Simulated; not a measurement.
# How long does r²SCAN take for Si4NH9?

Si4NH9 (SMILES [SiH2]=[SiH]N([SiH3])[SiH3]) has 14 atoms, and is taken here as neutral and with spin multiplicity 1. A run at the r²SCAN-D4/def2-SVP level (131 basis functions) took 4.5 s, on 2 threads of an Arm Neoverse V2. Every run below took under ten seconds.

Neighbour distances: Si–Si 2.24 Å, Si–N 1.73 to 1.75 Å, Si–H 1.46 to 1.51 Å. Single points, run with an electronic-structure code. Each run used 2 threads of an Arm Neoverse V2.

| Method | Basis | Energy (hartree) | HOMO–LUMO gap (eV) | Wall time | Notes |
| --- | --- | --- | --- | --- | --- |
| r²SCAN-D4 | def2-SVP (131 functions) | −1217.52992 | 1.37 | 4.5 s | no search from other starts |
| HF | STO-3G (50 functions) | −1201.29905 | – | 0.38 s |  |

No ratio is drawn from the two times, since the runs differ in settings.

The r²SCAN-D4/def2-SVP run was launched with `dft run input.yaml --threads 2 --pin off --max-ram 4350MiB --events-out events.jsonl --progress --plain --runs-dir runs`.

Each time is the wall time of a single run on a host shared with other jobs, which makes it rough. The times of the program are those of a development build of December 2026. Unless noted, its times include a search for a lower state from other starts. The results hold for the settings shown, and need not be converged.
